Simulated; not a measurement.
# The cost of calculations on CH6AlSSi

CH6AlSSi has 10 atoms, and is taken here with a charge of +1 and with spin multiplicity 1. A run at the r²SCAN-D4/def2-SVP level (98 basis functions) needed 1.9 s, on 2 threads of an Arm Neoverse V1. Every run below took under ten seconds.

Neighbour distances include: Si–S 2.15 Å, Al–S 2.81 Å, Al–Si 2.51 Å, Al–C 1.96 Å. Single points, computed with an electronic-structure code. Each one ran with 2 threads of an Arm Neoverse V1.

| Method | Basis | Energy (hartree) | Wall time | Notes |
| --- | --- | --- | --- | --- |
| r²SCAN-D4 | def2-SVP (98 functions) | −971.11645 | 1.9 s | no search from other starts |
| HF | STO-3G (38 functions) | −958.52972 | 0.16 s |  |

No ratio is drawn from the two times, since the runs differ in settings.

The r²SCAN-D4/def2-SVP run was launched with `dft run input.yaml --threads 2 --pin off --max-ram 4350MiB --events-out events.jsonl --progress --plain --runs-dir runs`.

Times are wall-clock times, each measured once on a host shared with other jobs, which makes it rough. The times of the program are those of a development build of December 2026. Unless noted, its times include a search for a lower state from other starts. The results hold for the settings shown, and need not be converged.
